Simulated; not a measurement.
# How long does r²SCAN take for Al?

The system is a crystal of composition Al. A run at the r²SCAN level (1 atom, 28×28×28 k mesh) finished in 1.8 min, on 1 thread of an Intel Xeon at 2.7 GHz. Every run below took under five minutes.

Cell: 1 atom, space group Fm-3m, edges of 2.857 Å, angles of 120°, 120° and 90°, 16.49 Å³ per atom. Single points with forces, stress, bands on a path, DOS, Bader charges and populations, run with an electronic-structure code. Settings: a 28×28×28 k mesh; no spin polarisation. Each one ran with 1 thread of an Intel Xeon at 2.7 GHz.

| Method | Basis | Gap (eV) | Pressure (GPa) | Wall time | Notes |
| --- | --- | --- | --- | --- | --- |
| PBE | PAW, 420 eV | none | 0.0 | 62 s |  |
| PBEsol | PAW, 420 eV | none | −1.5 | 60 s | also fields on a grid |
| r²SCAN | PAW, 500 eV | none | −3.0 | 1.8 min | also fields on a grid |

No ratio to PBE is drawn for r²SCAN, since the runs differ in settings.

The r²SCAN run was launched with `dft run input.yaml --threads 1 --pin off --max-ram 2560MiB --backend cpu --events-out ev --progress --plain --runs-dir out`.

Each time is the wall time of a single run on a shared host, where other jobs can slow it. The times of the program are those of a development build of December 2026. Results belong to these settings; their convergence is not shown here.
